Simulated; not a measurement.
# What PBE and HSE06 cost for BeGa63O95

The system is a supercell of composition BeGa63O95 with a charge of +1 per cell. A run at the HSE06 level (159 atoms, 1×1×1 k mesh) finished in 39 s, on one NVIDIA H100 GPU and 4 threads of an AMD EPYC 7R13 (Zen 3). Every run below took under a minute.

Cell: 159 atoms, edges of 12.456, 12.333 and 11.754 Å, angles of 90°, 103.7° and 90°, 11.03 Å³ per atom. Single points with forces, run with an electronic-structure code. Settings: no spin polarisation. Each run used one NVIDIA H100 GPU and 4 threads of an AMD EPYC 7R13 (Zen 3).

| Method | Basis | k mesh | Gap (eV) | Largest force (eV/Å) | Wall time |
| --- | --- | --- | --- | --- | --- |
| PBE | PAW (an earlier set), 420 eV | 1×1×1 shifted | 2.76 | 0.037 | 6.5 s |
| r²SCAN | PAW (an earlier set), 500 eV | 1×1×1 | 2.58 | 0.317 | 8.8 s |
| HSE06 | PAW (an earlier set), 420 eV | 1×1×1 | 3.73 | 0.380 | 39 s |

No ratio to PBE is drawn for r²SCAN or HSE06, since the runs differ in settings.

Times are wall-clock times, each measured once on a host shared with other jobs, which makes it rough. Other jobs may have used the GPU too. The program was a development build of December 2026, and later builds may differ in speed. Gaps lie between the cell's highest filled and lowest empty level on the k mesh. Results belong to these settings; their convergence is not shown here.
